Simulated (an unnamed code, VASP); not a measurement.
# ZrCrCu: results and run times by method

The system is a crystal of composition ZrCrCu. A run at the r²SCAN-D3(BJ)+SOC level (6 atoms, 6×6×6 k mesh) took 9.6 min in the unnamed code, on 2 threads of an Intel Xeon Platinum 8488C (Sapphire Rapids).

Cell: 6 atoms, space group Imma, edges of 5.084 Å, angles of 124.4°, 119.4° and 86.8°, 14.98 Å³ per atom. Single point with forces, stress and populations, computed with VASP 6.6.1. Settings: plane waves to 520 eV with PAW (Cr_pv, Cu, Zr_sv); an 8×8×8 k mesh; spin-polarised; PBE with 1 MPI rank on an AMD EPYC 9R14 (Zen 4). Result: no gap, pressure 2.4 GPa, largest force 0.008 eV/Å, net moment 0.57 μB.

The cell is the same as above. Single point with forces and stress, computed with the unnamed code. Settings: plane waves to 500 eV with fully relativistic PAW; a 6×6×6 k mesh; noncollinear spin. r²SCAN-D3(BJ)+SOC took 9.6 min on 2 threads of an Intel Xeon Platinum 8488C (Sapphire Rapids). Result: no gap, pressure 4.9 GPa, largest force 0.166 eV/Å.

The r²SCAN-D3(BJ)+SOC run was launched with `dft run input.yaml --threads 2 --pin off --max-ram 5632MiB --backend cpu --events-out ev --progress --plain --runs-dir out`.

Times are wall-clock times, each measured once on a shared host, where other jobs can slow it. The unnamed code was a development build of December 2026, and later builds may differ in speed. With spin, its times can include a search for a lower state. Some runs may not have reached the lowest state. The results hold for the settings shown, and need not be converged.
